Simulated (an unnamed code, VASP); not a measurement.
# The cost of calculations on Na3Cl3

The system is a slab of composition Na3Cl3. A run at the HSE06 level (6 atoms, 4×4×1 k mesh) took 43 s in the unnamed code, on 8 threads of an Intel Xeon at 2.5 GHz (Skylake/Cascade Lake).

Cell: 6 atoms, edges of 3.961, 3.961 and 21.672 Å, angles of 90°. Single point, run with the unnamed code. Settings: plane waves to 420 eV with PAW (an earlier set); a 4×4×1 k mesh; no spin polarisation. HSE06 took 43 s on 8 threads of an Intel Xeon at 2.5 GHz (Skylake/Cascade Lake). Result: gap 6.36 eV.

Another structure of this composition, at the start: 6 atoms, edges of 3.961, 3.961 and 21.602 Å, angles of 90°. Relaxation of the atoms, run with VASP 6.6.1. Settings: plane waves to 520 eV with PAW (Cl, Na_pv); a 6×6×1 k mesh; no spin polarisation; PBEsol. Result: gap 5.03 eV.

The HSE06 run was launched with `dft run input.yaml --threads 8 --pin off --max-ram 18432MiB --backend cpu --events-out ev --progress --plain --runs-dir out`.

Times are wall-clock times, each measured once on a host shared with other jobs, which makes it rough. The unnamed code was a development build of December 2026, and later builds may differ in speed. Gaps lie between the cell's highest filled and lowest empty level on the k mesh. Results belong to these settings; their convergence is not shown here.
